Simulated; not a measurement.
# OsSO3 at 3 levels of theory: results, times and hardware

OsSO3 has 5 atoms, and is taken here with a charge of +1 and with spin multiplicity 2. A run at the PBE0-D4/def2-TZVP level (170 basis functions) finished in 9.0 s, on 4 threads of an Intel Xeon Platinum 8259CL (Cascade Lake), building on an earlier run. Every run below took under a minute.

Neighbour distances: Os–S 2.12 Å, Os–O 1.71 Å. Single points, computed with an electronic-structure code. Settings: def2-TZVP (170 functions); unrestricted; no search from other starts; core potential; started from an earlier run. Each one ran with 4 threads of an Intel Xeon Platinum 8259CL (Cascade Lake).

| Method | Energy (hartree) | Wall time |
| --- | --- | --- |
| PBE-D4 | −714.04075 | 6.0 s |
| r²SCAN-D4 | −714.26868 | 13 s |
| PBE0-D4 | −713.92053 | 9.0 s |

No ratio to PBE-D4 is drawn for r²SCAN-D4 or PBE0-D4, because of a start from an earlier run.

The PBE0-D4 run was launched with `dft run in.yaml --threads 4 --pin off --events-out ev --progress --plain --max-ram 3916MiB`.

Times are wall-clock times, each measured once on a shared host, where other jobs can slow it. The program was a development build of December 2026, and later builds may differ in speed. Results belong to these settings; their convergence is not shown here.
